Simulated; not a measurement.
# How long does CCSD(T) take for C2H4BO?

C2H4BO (SMILES C#CB[OH2+]) has 8 atoms, and is taken here with a charge of +1 and with spin multiplicity 1. A run at the CCSD(T)/def2-TZVPP level (180 basis functions) took 15 s, on 2 threads of an Intel Xeon 6975P-C (Granite Rapids). Every run below took under a minute.

Neighbour distances include: B–O 1.46 Å, C–C 1.21 Å, B–C 1.47 Å, O–H 0.97 Å. Single points, run with an electronic-structure code. Settings: def2-TZVPP (180 functions). Each one ran with 2 threads of an Intel Xeon 6975P-C (Granite Rapids).

| Method | Energy (hartree) | Correlation energy (hartree) | HOMO–LUMO gap (eV) | Wall time | Notes |
| --- | --- | --- | --- | --- | --- |
| PBE-D4 | −178.20533 | – | – | 1.2 s |  |
| r²SCAN-D4 | −178.32742 | – | – | 1.8 s |  |
| B3LYP-D4 | −178.44769 | – | – | 1.6 s |  |
| PBE0-D4 | −178.21661 | – | 6.20 | 1.4 s |  |
| ωB97M-V | −178.36218 | – | – | 3.2 s |  |
| CCSD(T) | −178.06387 | −0.67641 | – | 15 s | 4 frozen orbitals |

With matching settings and hardware, r²SCAN-D4 took about 1.4 times as long as PBE-D4, ωB97M-V about 2.6 times and CCSD(T) about 12 times.

The CCSD(T) run was launched with `dft run in.yaml --threads 2 --pin off --events-out ev --progress --plain --max-ram 4352MiB`.

Each time is the wall time of a single run on a host shared with other jobs, which makes it rough. The program was a development build of December 2026, and later builds may differ in speed. Unless noted, its times include a search for a lower state from other starts. Results belong to these settings; their convergence is not shown here.
